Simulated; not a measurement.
# What PBEsol and HSE06 cost for Al31CP32

The system is a supercell of composition Al31CP32. A run at the HSE06 level (64 atoms, 1×1×1 shifted k mesh) needed 20 s, on one NVIDIA GB200 GPU and 8 threads of an Arm Neoverse V2.

Cell: 64 atoms, edges of 10.940 Å, angles of 90°, 20.46 Å³ per atom. Single point with forces, populations and analysis of states, run with an electronic-structure code. Settings: plane waves to 420 eV with PAW; a 1×1×1 shifted k mesh; spin-polarised; symmetry off. HSE06 took 20 s on one NVIDIA GB200 GPU and 8 threads of an Arm Neoverse V2. Result: largest force 0.112 eV/Å.

At one k point in this cell, the results of HSE06 may be off.

Starting cell: 64 atoms, edges of 10.940 Å, angles of 90°, 20.46 Å³ per atom. Its atoms' positions may differ from those above. Relaxation of the atoms, run with an electronic-structure code. Further output: populations. Settings: plane waves to 420 eV with PAW; a 1×1×1 shifted k mesh; spin-polarised; symmetry off. PBEsol took 5.0 s on one NVIDIA GB200 GPU and 8 threads of an Arm Neoverse V2. Result: gap 0.18 eV, net moment 1.00 μB.

The HSE06 run was launched with `dft run in.yaml --threads 8 --pin off --max-ram 118750MiB --runs-dir r --events-out ev --progress --plain --backend cuda --devices 0, --max-vram 170GiB`.

Times are wall-clock times, each measured once on a host shared with other jobs, which makes it rough. Other jobs may have used the GPU too. The times of the program are those of a development build of December 2026. With spin, its times can include a search for a lower state. Gaps lie between the cell's highest filled and lowest empty level on the k mesh. The results hold for the settings shown, and need not be converged.
